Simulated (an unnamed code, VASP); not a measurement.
# Timings for WSi15O32: PBE, HSE06 and more

The system is a supercell of composition WSi15O32. A run at the HSE06 level (48 atoms, 1×1×1 k mesh) took 3.7 min in VASP, on one NVIDIA H100 GPU and 1 MPI rank on an AMD EPYC 7R13 (Zen 3).

Cell: 48 atoms, edges of 10.098 Å, angles of 119.6°, 119.6° and 90.7°, 15.27 Å³ per atom. Single points with forces and stress, run with VASP 6.6.1. Settings: no spin polarisation.
- PBE (plane waves to 520 eV with PAW (O, Si, W_sv); 2×2×2 shifted mesh): 15 min with 1 MPI rank on an AMD EPYC (Zen 5); gap 1.35 eV, pressure 0.6 GPa, largest force 0.258 eV/Å
- r²SCAN (plane waves to 580 eV with PAW (O, Si, W_sv); 1×1×1 mesh): 11 min with 1 MPI rank on an AMD EPYC (Zen 5); gap 1.83 eV, pressure −3.9 GPa, largest force 0.483 eV/Å
- HSE06 (plane waves to 520 eV with PAW (O, Si, W_sv); 1×1×1 mesh; PRECFOCK = Fast): 3.7 min on one NVIDIA H100 GPU and 1 MPI rank on an AMD EPYC 7R13 (Zen 3); gap 2.85 eV, pressure −4.2 GPa, largest force 0.570 eV/Å

No ratio to PBE is drawn for r²SCAN or HSE06, since the runs differ in hardware or settings. The times of r²SCAN and HSE06 include a first step with PBE, which took 2.8 min and 78 s. A busy host probably lengthened the run of HSE06.

The cell is the same as above. Single points with forces, computed with the unnamed code. Settings: a 1×1×1 k mesh; no spin polarisation. Each run used 8 threads of an AMD EPYC 7R43 (Zen 3).
- PBE (plane waves to 420 eV with PAW (an earlier set); started from an earlier run): gap 1.39 eV, largest force 0.018 eV/Å
- r²SCAN (plane waves to 500 eV with PAW (an earlier set)): gap 1.81 eV, largest force 0.394 eV/Å
- HSE06 (plane waves to 420 eV with PAW (an earlier set); started from an earlier run; also populations and analysis of states): gap 2.84 eV, largest force 0.558 eV/Å

No ratio to PBE is drawn for r²SCAN or HSE06, since the runs differ in settings. From PBE to HSE06 the gap goes from 1.39 to 2.84 eV.

Each step of the HSE06 (VASP) run was launched with `mpirun -np 1 vasp_gam > vasp.out`.

Each time is the wall time of a single run on a host shared with other jobs, which makes it rough. Other jobs may have used the GPU too. The unnamed code was a development build of December 2026. Gaps lie between the cell's highest filled and lowest empty level on the k mesh. The 1×1×1 mesh is coarse, and a denser one would cost more. The results hold for the settings shown, and need not be converged.
